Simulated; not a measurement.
# What PBE and CCSD(T) cost for Si3O5

Si3O5 has 8 atoms, and is taken here as neutral and with spin multiplicity 1. A run at the CCSD(T)/def2-SVP level (124 basis functions) needed 14 s, on 4 threads of an Arm Neoverse V2, building on an earlier run. Every run below took under a minute.

Neighbour distances: Si–Si 2.37 Å, Si–O 1.53 to 1.69 Å. Single points, run with an electronic-structure code. Settings: no search from other starts; started from an earlier run. Each run used 4 threads of an Arm Neoverse V2.

| Method | Basis | Energy (hartree) | Correlation energy (hartree) | HOMO–LUMO gap (eV) | Dipole (D) | Wall time | Notes |
| --- | --- | --- | --- | --- | --- | --- | --- |
| LDA | def2-TZVP (266 functions) | −1238.94157 | – | 2.98 | – | 1.7 s |  |
| PBE-D4 | def2-TZVP (266 functions) | −1244.21560 | – | 2.99 | 0.35 | 3.8 s | also forces |
| r²SCAN-D4 | def2-TZVP (266 functions) | −1244.76799 | – | 3.30 | – | 7.0 s |  |
| HSE06-D4 | def2-TZVP (266 functions) | −1244.21625 | – | 4.34 | – | 5.5 s |  |
| PBE0-D4 | def2-TZVP (266 functions) | −1244.25065 | – | 5.12 | – | 6.5 s |  |
| CCSD(T) | def2-SVP (124 functions) | −1241.89317 | −1.23201 | – | – | 14 s | 20 frozen orbitals |

No ratio to PBE-D4/def2-TZVP is drawn for the higher levels, since the runs differ in settings.

The CCSD(T)/def2-SVP run was launched with `dft run in.yaml --threads 4 --pin off --events-out ev --progress --plain --max-ram 4787MiB`.

Times are wall-clock times, each measured once on a host shared with other jobs, which makes it rough. The times of the program are those of a development build of December 2026. The results hold for the settings shown, and need not be converged.
